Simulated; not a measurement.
# What PBE and r²SCAN cost for AuGe

The system is a crystal of composition AuGe. A run at the r²SCAN level (8 atoms, 3×3×5 k mesh) needed 20 s, on 1 thread of an Intel Xeon Platinum 8488C (Sapphire Rapids).

Starting cell: 8 atoms, space group Pnma, edges of 6.111, 3.679 and 6.615 Å, angles of 90°, 18.59 Å³ per atom. Relaxation of the atoms, run with an electronic-structure code. Further output: DOS, Bader charges, populations and fields on a grid. Settings: plane waves to 420 eV with PAW; a 4×7×4 k mesh; no spin polarisation; started from an earlier run. PBE took 1.8 min on 2 threads of an Arm Neoverse V1. Result: no gap.

Another cell: 8 atoms, space group Pnma, edges of 6.195, 5.843 and 3.762 Å, angles of 90°, 17.02 Å³ per atom. Single point with forces, stress and fields on a grid, run with an electronic-structure code. Settings: plane waves to 500 eV with PAW; a 3×3×5 k mesh; no spin polarisation. r²SCAN took 20 s on 1 thread of an Intel Xeon Platinum 8488C (Sapphire Rapids). Result: no gap, pressure 16.5 GPa, largest force 0.471 eV/Å.

The r²SCAN run was launched with `dft run input.yaml --threads 1 --pin off --max-ram 2560MiB --backend cpu --events-out ev --progress --plain --runs-dir out`.

Times are wall-clock times, each measured once on a host shared with other jobs, which makes it rough. The program was a development build of December 2026, and later builds may differ in speed. The results hold for the settings shown, and need not be converged.
